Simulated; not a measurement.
CH6CuSbSi at 3 levels of theory: results, times and hardware

CH6CuSbSi (SMILES C[SiH+][Cu-][SbH2]) has 10 atoms, and is taken here as neutral and with spin multiplicity 1. A run at the CCSD(T)/def2-SVP level (119 basis functions) needed 58 s, on 2 threads of an Intel Xeon at 2.5 GHz (Skylake/Cascade Lake). Every run below took under a minute.

Neighbour distances include: Cu–Sb 2.53 Å, Cu–Si 2.20 Å, Si–C 1.90 Å, Sb–H 1.72 Å. Single points, run with an electronic-structure code. Settings: core potential. Each one ran with 2 threads of an Intel Xeon at 2.5 GHz (Skylake/Cascade Lake).

Method   Basis                       Energy (hartree)  Correlation energy (hartree)  Wall time  Notes
MP2      def2-TZVPP (271 functions)  −2210.01426       −1.54898                      39 s       15 frozen orbitals
CCSD(T)  def2-SVP (119 functions)    −2208.89807       −0.81695                      58 s       15 frozen orbitals

No ratio is drawn from the two times, since the runs differ in settings.

Another geometry was used too. Neighbour distances include: Cu–Sb 2.56 Å, Cu–Si 2.27 Å, Si–C 1.92 Å, Sb–H 1.61 Å. Single point, run with an electronic-structure code. Settings: def2-SVP (119 functions); no search from other starts; core potential. r²SCAN-D4 took 4.8 s on 2 threads of an Intel Xeon at 2.5 GHz (Skylake/Cascade Lake). Result: energy −2211.61297 hartree.

The CCSD(T)/def2-SVP run was launched with:
    dft run input.yaml --threads 2 --pin off --max-ram 4350MiB --events-out events.jsonl --progress --plain --runs-dir runs

Each time is the wall time of a single run on a shared host, where other jobs can slow it. The times of the program are those of a development build of December 2026. Unless noted, its times include a search for a lower state from other starts. The results hold for the settings shown, and need not be converged.
